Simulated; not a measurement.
# Ti18O35Cl at 2 levels of theory: results, times and hardware

The system is a supercell of composition Ti18O35Cl with a charge of +1 per cell. A run at the r²SCAN level (54 atoms, 3×3×2 k mesh) needed 5.8 min, on 4 threads of an Arm Neoverse V1.

Starting cell: 54 atoms, edges of 9.164, 9.164 and 12.266 Å, angles of 90°, 90° and 120°, 16.52 Å³ per atom. Relaxation of the atoms, computed with an electronic-structure code. Further output: populations, fields on a grid and field gradients. Settings: plane waves to 420 eV with PAW; a 3×3×2 k mesh; no spin polarisation. PBE took 19 min on 4 threads of an Arm Neoverse V1. Result: gap 3.48 eV.

Cell: 54 atoms, edges of 9.164, 9.164 and 12.266 Å, angles of 90°, 90° and 120°, 16.52 Å³ per atom. Its atoms' positions may differ from those above. Single point with forces, stress, populations, fields on a grid and field gradients, computed with an electronic-structure code. Settings: plane waves to 500 eV with PAW; a 3×3×2 k mesh; no spin polarisation. r²SCAN took 5.8 min on 4 threads of an Arm Neoverse V1. Result: gap 3.89 eV, largest force 0.199 eV/Å.

The r²SCAN run was launched with `dft run input.yaml --threads 4 --pin off --max-ram 8192MiB --backend cpu --events-out ev --progress --plain --runs-dir out`.

Each time is the wall time of a single run on a shared host, where other jobs can slow it. The program was a development build of December 2026, and later builds may differ in speed. Gaps lie between the cell's highest filled and lowest empty level on the k mesh. Results belong to these settings; their convergence is not shown here.
